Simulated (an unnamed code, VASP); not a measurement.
# TlIn: results and run times by method

The system is a crystal of composition TlIn. A relaxation of cell and atoms at the r²SCAN level (2 atoms, 12×12×12 k mesh) needed 36 s in the unnamed code, on 1 thread of an Arm Neoverse V1.

Starting cell: 2 atoms, space group Pm-3m, edges of 3.858 Å, angles of 90°, 28.72 Å³ per atom. Relaxation of cell and atoms, computed with the unnamed code. Settings: plane waves to 500 eV with PAW; a 12×12×12 k mesh; no spin polarisation. r²SCAN took 36 s on 1 thread of an Arm Neoverse V1. Result: relaxed volume 28.50 Å³/atom, no gap.

Another cell: 2 atoms, space group Pm-3m, edges of 3.796 Å, angles of 90°, 27.34 Å³ per atom. Single point with fields on a grid, run with VASP 6.6.1. Settings: plane waves to 500 eV with PAW (In_d, Tl_d); a 6×6×6 k mesh; no spin polarisation; PBEsol. Result: no gap, pressure 0.0 GPa.

The r²SCAN run was launched with `dft run input.yaml --threads 1 --pin off --max-ram 2560MiB --backend cpu --events-out ev --progress --plain --runs-dir out`.

Each time is the wall time of a single run on a host shared with other jobs, which makes it rough. The times of the unnamed code are those of a development build of December 2026. The results hold for the settings shown, and need not be converged.
